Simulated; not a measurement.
The cost of calculations on CNaSeSi

CNaSeSi (SMILES [C]#[Si][Se][Na]) has 4 atoms, and is taken here as neutral and with spin multiplicity 2. A run at the r²SCAN-D4/def2-SVP level (79 basis functions) took 26 s, on 1 thread of an AMD EPYC (Zen 3).

Neighbour distances: Si–Se 2.23 Å, Na–Se 2.56 Å, Si–C 1.72 Å. Single points, computed with an electronic-structure code. Settings: unrestricted. Each run used 1 thread of an AMD EPYC (Zen 3).

Method     Basis                    Energy (hartree)  Wall time  Notes
r²SCAN-D4  def2-SVP (79 functions)  −2890.75710       26 s       no search from other starts
HF         STO-3G (41 functions)    −2856.23857       38 s

No ratio is drawn from the two times, since the runs differ in settings. ⟨S²⟩ of the unrestricted determinant reaches 2.18, against 0.75 for a pure spin state. A busy host probably lengthened the runs of r²SCAN-D4/def2-SVP and HF/STO-3G.

The r²SCAN-D4/def2-SVP run was launched with:
    dft run input.yaml --threads 1 --pin off --max-ram 2610MiB --events-out events.jsonl --progress --plain --runs-dir runs

Each time is the wall time of a single run on a shared host, where other jobs can slow it. The times of the program are those of a development build of December 2026. Unless noted, its times include a search for a lower state from other starts. The results hold for the settings shown, and need not be converged.
